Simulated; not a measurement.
# Timings for C6H10N2: r²SCAN, CCSD(T) and more

C6H10N2 (SMILES N=C1CCC=CC1N) has 18 atoms, and is taken here as neutral and with spin multiplicity 1. A run at the CCSD(T)/def2-SVP level (162 basis functions) needed 2.1 min, on 2 threads of an Arm Neoverse V2. Every run below took under five minutes.

Neighbour distances: C–N 1.28 to 1.45 Å, C–C 1.34 to 1.54 Å, N–H 1.02 to 1.03 Å, C–H 1.10 to 1.11 Å. Single points, run with an electronic-structure code. Each one ran with 2 threads of an Arm Neoverse V2.

| Method | Basis | Energy (hartree) | Correlation energy (hartree) | Wall time | Notes |
| --- | --- | --- | --- | --- | --- |
| MP2 | def2-TZVPP (388 functions) | −343.42049 | −1.39475 | 28 s | 8 frozen orbitals |
| CCSD(T) | def2-SVP (162 functions) | −342.90173 | −1.25722 | 2.1 min | 8 frozen orbitals |

No ratio is drawn from the two times, since the runs differ in settings.

Another geometry was used too. Neighbour distances: C–N 1.26 to 1.45 Å, C–C 1.32 to 1.53 Å, N–H 1.02 Å, C–H 1.08 to 1.10 Å. Single point, computed with an electronic-structure code. Settings: def2-SVP (162 functions); no search from other starts. r²SCAN-D4 took 5.1 s on 2 threads of an Arm Neoverse V2. Result: energy −343.67353 hartree, HOMO–LUMO gap 4.73 eV.

The CCSD(T)/def2-SVP run was launched with `dft run input.yaml --threads 2 --pin off --max-ram 5220MiB --events-out events.jsonl --progress --plain --runs-dir runs`.

Times are wall-clock times, each measured once on a host shared with other jobs, which makes it rough. The times of the program are those of a development build of December 2026. Unless noted, its times include a search for a lower state from other starts. The results hold for the settings shown, and need not be converged.
